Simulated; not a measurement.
# How long does r²SCAN take for C4H10SSi?

C4H10SSi (SMILES SC1CC[SiH2]C1) has 16 atoms, and is taken here as neutral and with spin multiplicity 1. A run at the r²SCAN-D4/def2-SVP level (142 basis functions) needed 2.0 s, on 4 threads of an Arm Neoverse V2.

Neighbour distances include: C–S 1.84 Å, Si–C 1.91 Å, C–C 1.53 Å, S–H 1.33 Å. Single points, computed with an electronic-structure code. Each run used 4 threads of an Arm Neoverse V2.
- r²SCAN-D4 (def2-SVP, 142 functions; no search from other starts): 2.0 s; energy −845.65044 hartree
- HF (STO-3G, 48 functions): 0.19 s; energy −834.26739 hartree

No cost ratio is given, since the runs differ in settings.

The r²SCAN-D4/def2-SVP run was launched with `dft run input.yaml --threads 4 --pin off --max-ram 7830MiB --events-out events.jsonl --progress --plain --runs-dir runs`.

Times are wall-clock times, each measured once on a host shared with other jobs, which makes it rough. The program was a development build of December 2026, and later builds may differ in speed. Unless noted, its times include a search for a lower state from other starts. Results belong to these settings; their convergence is not shown here.
